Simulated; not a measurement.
How long does PBE0 take for Na2H?

Na2H has 3 atoms, and is taken here as neutral and with spin multiplicity 2. A run at the PBE0-D4/def2-SVPD level (44 basis functions) finished in 3.5 s, on 1 thread of an Arm Neoverse V1. Every run below took under ten seconds.

Neighbour distances: Na–Na 2.70 Å. No bond of normal length joins Na2 and H, which come within 3.05 Å. Single points with forces, computed with an electronic-structure code. Settings: unrestricted.

Method   Basis                      Energy (hartree)  Dipole (D)  Wall time  Hardware
HF       def2-TZVPD (79 functions)  −324.20138        2.90        8.0 s      1 thread, Arm Neoverse N1
PBE0-D4  def2-SVPD (44 functions)   −324.76608        5.59        3.5 s      1 thread, Arm Neoverse V1

No cost ratio is given, since the runs differ in hardware and settings. ⟨S²⟩ of the unrestricted determinant reaches 1.08, against 0.75 for a pure spin state.

The PBE0-D4/def2-SVPD run was launched with:
    dft run input.yaml --threads 1 --pin off --max-ram 2560MiB --backend cpu --events-out ev --progress --plain --runs-dir out

Each time is the wall time of a single run on a shared host, where other jobs can slow it. The program was a development build of December 2026, and later builds may differ in speed. Unless noted, its times include a search for a lower state from other starts. Results belong to these settings; their convergence is not shown here.
